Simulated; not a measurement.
# How long does PBE0 take for CH3AlClF?

CH3AlClF (SMILES [CH3][Al]([F])[Cl]) has 7 atoms, and is taken here as neutral and with spin multiplicity 3, which need not be its ground state. A run at the PBE0/def2-TZVPD level (193 basis functions) needed 75 s, on 1 thread of an Intel Xeon at 2.5 GHz (Skylake/Cascade Lake). Every run below took under five minutes.

Neighbour distances: Al–Cl 2.11 Å, Al–F 1.66 Å, Al–C 1.94 Å, C–H 1.09 to 1.10 Å. Single point, run with an electronic-structure code. Settings: def2-TZVPD (193 functions); unrestricted. PBE0 took 75 s on 1 thread of an Intel Xeon at 2.5 GHz (Skylake/Cascade Lake). Result: energy −841.98361 hartree.

Another geometry was used too. Neighbour distances: Al–Cl 2.03 Å, Al–F 1.66 Å, Al–C 1.98 Å, C–H 1.09 Å. Single point, computed with an electronic-structure code. Settings: def2-SVP (79 functions); unrestricted; no search from other starts. r²SCAN-D4 took 9.2 s on 1 thread of an Intel Xeon at 2.5 GHz (Skylake/Cascade Lake). Result: energy −841.85196 hartree.

The PBE0/def2-TZVPD run was launched with `dft run input.yaml --threads 1 --pin off --max-ram 2610MiB --events-out events.jsonl --progress --plain --runs-dir runs`.

Each time is the wall time of a single run on a shared host, where other jobs can slow it. The program was a development build of December 2026, and later builds may differ in speed. Unless noted, its times include a search for a lower state from other starts. The results hold for the settings shown, and need not be converged.
